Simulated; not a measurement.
# C3H2OZn at 4 levels of theory: results, times and hardware

C3H2OZn has 7 atoms, and is taken here as neutral and with spin multiplicity 1. A run at the CCSD(T)/def2-SVP level (97 basis functions) finished in 42 s, on 1 thread of an Intel Xeon at 2.5 GHz (Skylake/Cascade Lake). Every run below took under a minute.

Neighbour distances: Zn–C 2.06 to 2.45 Å, C–O 1.18 Å, C–C 1.34 to 1.53 Å, C–H 1.09 to 1.10 Å. Single points, computed with an electronic-structure code. Each run used 1 thread of an Intel Xeon at 2.5 GHz (Skylake/Cascade Lake).

| Method | Basis | Energy (hartree) | Correlation energy (hartree) | HOMO–LUMO gap (eV) | Dipole (D) | Wall time | Notes |
| --- | --- | --- | --- | --- | --- | --- | --- |
| PBE0 | def2-TZVPD (220 functions) | −1969.64695 | – | 3.60 | 2.95 | 29 s | also forces |
| MP2 | def2-TZVPP (216 functions) | −1968.92401 | −1.53527 | – | – | 26 s | 9 frozen orbitals |
| CCSD(T) | def2-SVP (97 functions) | −1967.89590 | −0.97363 | – | – | 42 s | 9 frozen orbitals |

No ratio to PBE0/def2-TZVPD is drawn for MP2/def2-TZVPP or CCSD(T)/def2-SVP, since the runs differ in settings.

Another geometry was used too. Neighbour distances: Zn–C 2.09 to 2.43 Å, C–O 1.19 Å, C–C 1.33 to 1.46 Å, C–H 1.08 Å. Single point, computed with an electronic-structure code. Settings: def2-SVP (97 functions); no search from other starts. r²SCAN-D4 took 5.4 s on 1 thread of an Intel Xeon at 2.5 GHz (Skylake/Cascade Lake). Result: energy −1969.52256 hartree.

The CCSD(T)/def2-SVP run was launched with `dft run input.yaml --threads 1 --pin off --max-ram 2610MiB --events-out events.jsonl --progress --plain --runs-dir runs`.

Times are wall-clock times, each measured once on a host shared with other jobs, which makes it rough. The times of the program are those of a development build of December 2026. Unless noted, its times include a search for a lower state from other starts. Results belong to these settings; their convergence is not shown here.
